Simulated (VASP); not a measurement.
Timings for Pt: PBE and r²SCAN

The system is a crystal of composition Pt. A relaxation of cell and atoms at the r²SCAN level (2 atoms, 13×13×13 k mesh) finished in 19 min in VASP, with 1 MPI rank on an AMD EPYC 7R13 (Zen 3).

Starting cell: 2 atoms, space group Fd-3m, edges of 3.811 Å, angles of 60°, 19.57 Å³ per atom. Relaxations of cell and atoms, run with VASP 6.6.1. Settings: no spin polarisation.

Method  Basis             k mesh    Relaxed volume (Å³/atom)  Gap (eV)  Wall time  Hardware
PBE     PAW (Pt), 600 eV  14×14×14  23.96                     none      2.8 min    1 MPI rank, Intel Xeon Platinum 8488C (Sapphire Rapids)
r²SCAN  PAW (Pt), 550 eV  13×13×13  23.40                     none      19 min     1 MPI rank, AMD EPYC 7R13 (Zen 3)

No cost ratio is given, since the runs differ in hardware and settings. The time of r²SCAN includes a first relaxation with PBE, which took 1.9 min.

Each step of the r²SCAN run was launched with:
    mpirun -np 1 vasp_std > vasp.out

Times are wall-clock times, each measured once on a host shared with other jobs, which makes it rough. The results hold for the settings shown, and need not be converged.
